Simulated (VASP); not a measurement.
How long does r²SCAN take for Al27N26Se?

The system is a supercell of composition Al27N26Se. A run at the r²SCAN level (54 atoms, 3×3×3 k mesh) needed 5.0 min in VASP, on one NVIDIA H100 GPU and 4 MPI ranks on an AMD EPYC 7R13 (Zen 3).

Cell: 54 atoms, edges of 8.354 Å, angles of 60°, 7.63 Å³ per atom. Single points with forces, stress and populations, computed with VASP 6.6.1. Settings: a 3×3×3 k mesh; spin-polarised.

Method  Basis                    Gap (eV)  Pressure (GPa)  Largest force (eV/Å)  Net moment (μB)  Wall time  Hardware                                              Notes
PBE     PAW (Al, N, Se), 520 eV  none      44.3            0.024                 0.69             14 min     1 MPI rank, Intel Xeon (Emerald Rapids)
r²SCAN  PAW (Al, N, Se), 580 eV  none      37.5            0.093                 0.58             5.0 min    1 × NVIDIA H100 + 4 MPI ranks, AMD EPYC 7R13 (Zen 3)  also field gradients

No ratio is drawn from the two times, since the runs differ in hardware and settings. The time of r²SCAN includes a first step with PBE, which took 1.8 min. A busy host probably lengthened the run of r²SCAN.

Each step of the r²SCAN run was launched with:
    mpirun -np 4 vasp_std > vasp.out

Each time is the wall time of a single run on a host shared with other jobs, which makes it rough. Other jobs may have used the GPU too. Results belong to these settings; their convergence is not shown here.
